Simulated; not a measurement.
Rb3IrN6O12 at 2 levels of theory: results, times and hardware

The system is a periodic cell of composition Rb3IrN6O12. A run at the r²SCAN level (22 atoms, 6×6×6 k mesh) needed 90 s, on 2 threads of an Intel Xeon at 2.5 GHz (Skylake/Cascade Lake). Every run below took under ten minutes.

Cell: 22 atoms, space group Fm-3m, edges of 7.616 Å, angles of 60°, 14.20 Å³ per atom. Single points with forces, stress, populations and field gradients, computed with an electronic-structure code. Settings: a 6×6×6 k mesh. Each run used 2 threads of an Intel Xeon at 2.5 GHz (Skylake/Cascade Lake).

Method   Basis                           Gap (eV)  Pressure (GPa)  Largest force (eV/Å)  Wall time  Notes
PBE+SOC  fully relativistic PAW, 420 eV  none      −1.5            0.037                 6.1 min    noncollinear spin
r²SCAN   PAW, 500 eV                     none      −5.4            0.319                 90 s       no spin polarisation

No cost ratio is given, since the runs differ in settings.

The r²SCAN run was launched with:
    dft run input.yaml --threads 2 --pin off --max-ram 5120MiB --backend cpu --events-out ev --progress --plain --runs-dir out

Each time is the wall time of a single run on a shared host, where other jobs can slow it. The times of the program are those of a development build of December 2026. With spin, its times can include a search for a lower state. Results belong to these settings; their convergence is not shown here.
